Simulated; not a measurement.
How long does CCSD(T) take for C3H6BClO?

C3H6BClO (SMILES CC1(Cl)CBO1) has 12 atoms, and is taken here as neutral and with spin multiplicity 1. A run at the CCSD(T)/def2-TZVPP level (281 basis functions) finished in 4.5 min, on 4 threads of an Arm Neoverse V2. Every run below took under five minutes.

Neighbour distances include: C–Cl 1.79 Å, C–O 1.44 Å, B–O 1.37 Å, C–C 1.50 to 1.54 Å. Single points, run with an electronic-structure code. Each run used 4 threads of an Arm Neoverse V2.

Method        Basis                       Energy (hartree)  Correlation energy (hartree)  HOMO–LUMO gap (eV)  Dipole (D)  Wall time  Notes
BLYP-D4       def2-TZVPP (281 functions)  −678.25361        –                             5.44                –           2.6 s
revPBE-D4     def2-TZVPP (281 functions)  −678.20476        –                             5.49                –           2.4 s
B97M-V        def2-TZVPP (281 functions)  −678.20060        –                             6.15                –           11 s
r²SCAN-D4     def2-TZVPP (281 functions)  −678.17184        –                             6.08                2.30        6.0 s      also forces
CAM-B3LYP-D4  def2-TZVPP (281 functions)  −678.23885        –                             10.31               –           4.1 s
HSE06-D4      def2-TZVPP (281 functions)  −677.90362        –                             7.02                –           3.8 s
PBE0-D4       def2-TZVPP (281 functions)  −677.92418        –                             7.81                –           3.5 s
PBE-QIDH      def2-TZVPP (281 functions)  −677.80167        –                             –                   –           7.0 s      10 frozen orbitals
MP2           def2-QZVPP (535 functions)  −677.38772        −1.10430                      –                   –           29 s       10 frozen orbitals
RPA@PBE       def2-TZVPP (281 functions)  −677.86717        −1.67063                      –                   –           6.5 s      10 frozen orbitals
CCSD(T)       def2-TZVPP (281 functions)  −677.38118        −1.12041                      –                   –           4.5 min    10 frozen orbitals

With matching settings and hardware, PBE-QIDH/def2-TZVPP took about 2.7 times as long as BLYP-D4/def2-TZVPP, RPA@PBE/def2-TZVPP about 2.5 times and CCSD(T)/def2-TZVPP about 100 times. No ratio to BLYP-D4/def2-TZVPP is drawn for r²SCAN-D4/def2-TZVPP or MP2/def2-QZVPP, since the runs differ in settings.

The CCSD(T)/def2-TZVPP run was launched with:
    dft run in.yaml --threads 4 --pin off --events-out ev --progress --plain --max-ram 10444MiB

Times are wall-clock times, each measured once on a shared host, where other jobs can slow it. The times of the program are those of a development build of December 2026. Unless noted, its times include a search for a lower state from other starts. Results belong to these settings; their convergence is not shown here.
